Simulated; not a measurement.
# Timings for Mg7Zr: PBE and r²SCAN

The system is a crystal of composition Mg7Zr. A run at the r²SCAN level (8 atoms, 6×6×8 k mesh) needed 1.9 min, on 2 threads of an Arm Neoverse N1.

Cell: 8 atoms, space group P-6m2, edges of 6.432, 6.432 and 5.063 Å, angles of 90°, 90° and 120°, 22.68 Å³ per atom. Single points with forces, stress, Bader charges and fields on a grid, computed with an electronic-structure code. Settings: plane waves to 500 eV with PAW; a 6×6×8 k mesh; no spin polarisation. Each one ran with 2 threads of an Arm Neoverse N1.

| Method | Gap (eV) | Pressure (GPa) | Largest force (eV/Å) | Wall time |
| --- | --- | --- | --- | --- |
| PBE | none | 0.1 | 0.069 | 91 s |
| r²SCAN | none | −0.4 | 0.053 | 1.9 min |

No cost ratio is given, since the runs differ in settings.

The r²SCAN run was launched with `dft run input.yaml --threads 2 --pin off --max-ram 4096MiB --backend cpu --events-out ev --progress --plain --runs-dir out`.

Each time is the wall time of a single run on a shared host, where other jobs can slow it. The times of the program are those of a development build of December 2026. The results hold for the settings shown, and need not be converged.
